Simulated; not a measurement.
# The cost of calculations on TaO4

TaO4 has 5 atoms, and is taken here as neutral and with spin multiplicity 2. A run at the CCSD(T)/def2-TZVP level (164 basis functions) took 9.0 min, on 4 threads of an Arm Neoverse V1, building on an earlier run. Every run below took under ten minutes.

Neighbour distances: Ta–O 1.94 to 1.95 Å, O–O 1.46 Å. Single points, computed with an electronic-structure code. Settings: def2-TZVP (164 functions); unrestricted; no search from other starts; core potential; started from an earlier run. Each one ran with 4 threads of an Arm Neoverse V1.

| Method | Energy (hartree) | Correlation energy (hartree) | Dipole (D) | Wall time | Notes |
| --- | --- | --- | --- | --- | --- |
| PBE-D4 | −357.70247 | – | 0.02 | 2.7 s | also forces |
| r²SCAN-D4 | −357.83571 | – | – | 6.5 s |  |
| HF | −355.81525 | – | – | 3.9 s |  |
| PBE0-D4 | −357.60469 | – | – | 3.6 s |  |
| r²SCANh-D4 | −357.78070 | – | – | 7.5 s |  |
| PBE-QIDH | −357.43138 | – | – | 7.0 s | 4 frozen orbitals |
| RPA@PBE | −357.61135 | −1.91448 | – | 4.9 s | 4 frozen orbitals |
| CCSD(T) | −357.13964 | −1.32439 | – | 9.0 min | 4 frozen orbitals |

No ratio to PBE-D4 is drawn for the higher levels, since the runs differ in settings. The T1 diagnostic reaches 0.074, so coupled cluster is less dependable here than usual.

The CCSD(T) run was launched with `dft run in.yaml --threads 4 --pin off --events-out ev --progress --plain --max-ram 4787MiB`.

Each time is the wall time of a single run on a shared host, where other jobs can slow it. The program was a development build of December 2026, and later builds may differ in speed. Results belong to these settings; their convergence is not shown here.
